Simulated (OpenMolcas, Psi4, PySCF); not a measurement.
# C2HClF2: results and run times by method

C2HClF2 (SMILES FC(F)=CCl) has 6 atoms, and is taken here as neutral and with spin multiplicity 3, which need not be its ground state. A run at the CCSD(T)/6-31G* level (76 basis functions) finished in 4.4 min in Psi4, on 1 thread of an Intel Xeon at 2.5 GHz (Skylake/Cascade Lake).

Neighbour distances: C–Cl 1.71 Å, C–F 1.31 Å, C–C 1.32 Å, C–H 1.08 Å. Single points, computed with Psi4 1.11. Settings: 6-31G* (76 functions); unrestricted. Each run used 1 thread of an Intel Xeon at 2.5 GHz (Skylake/Cascade Lake).

| Method | Energy (hartree) | Correlation energy (hartree) | Dipole (D) | Wall time | Notes |
| --- | --- | --- | --- | --- | --- |
| PBE | −735.98908 | – | 1.09 | 44 s | also forces |
| r²SCAN | −736.31045 | – | 1.23 | 1.8 min | also forces |
| HF | −734.39639 | – | 3.40 | 14 s | also forces |
| HSE06 | −736.07900 | – | 1.28 | 98 s | also forces |
| PBE0 | −736.03604 | – | 1.27 | 44 s | also forces |
| ωB97M-V | −736.35867 | – | 1.25 | 4.4 min |  |
| DSD-PBEP86 | −735.55749 | – | – | 45 s | 9 frozen orbitals; density fitting for correlation |
| MP2 | −735.10020 | −0.70381 | – | 14 s | 9 frozen orbitals |
| MP3 | −735.11370 | −0.71731 | – | 20 s | 9 frozen orbitals |
| CCSD | −735.12780 | −0.73141 | – | 2.4 min | 9 frozen orbitals |
| CCSD(T) | −735.15080 | −0.75441 | – | 4.4 min | 9 frozen orbitals |

With matching settings and hardware, CCSD(T) took about 19 times as long as MP2. No ratio to MP2 is drawn for MP3, because of possibly different loads on the hosts. MP2 gives 93 % of the correlation energy of CCSD(T).

The geometry is the same as above. Single points, run with PySCF 2.14.0. Settings: 6-31G* (76 functions); unrestricted. Each one ran with 1 thread of an Arm Neoverse V1.

| Method | Energy (hartree) | Correlation energy (hartree) | Dipole (D) | Notes |
| --- | --- | --- | --- | --- |
| PBE | −735.98908 | – | 1.09 |  |
| r²SCAN | −736.31050 | – | 1.23 |  |
| PBE0 | −736.03604 | – | 1.27 |  |
| B2PLYP | −736.02350 | – | – | 9 frozen orbitals |
| CCSD(T) | −735.15080 | −0.75441 | – | 9 frozen orbitals |

The geometry is the same as above. Single points, run with OpenMolcas 26.06. Settings: 6-31G* (76 functions). Each run used 1 thread of an Arm Neoverse V1.

| Method | Energy (hartree) | Dipole (D) | Notes |
| --- | --- | --- | --- |
| PBE | −735.98908 | 1.09 | unrestricted |
| r²SCAN | −736.31051 | 1.23 | unrestricted |
| HF | −734.48447 | 1.61 | unrestricted |
| B3LYP | −736.47026 | 1.25 | unrestricted |
| CCSD(T) | −735.20747 | – | 9 frozen orbitals; restricted open-shell |

The CCSD(T) (Psi4) run was launched with `python run_ase.py`.

Each time is the wall time of a single run on a shared host, where other jobs can slow it. The results hold for the settings shown, and need not be converged.
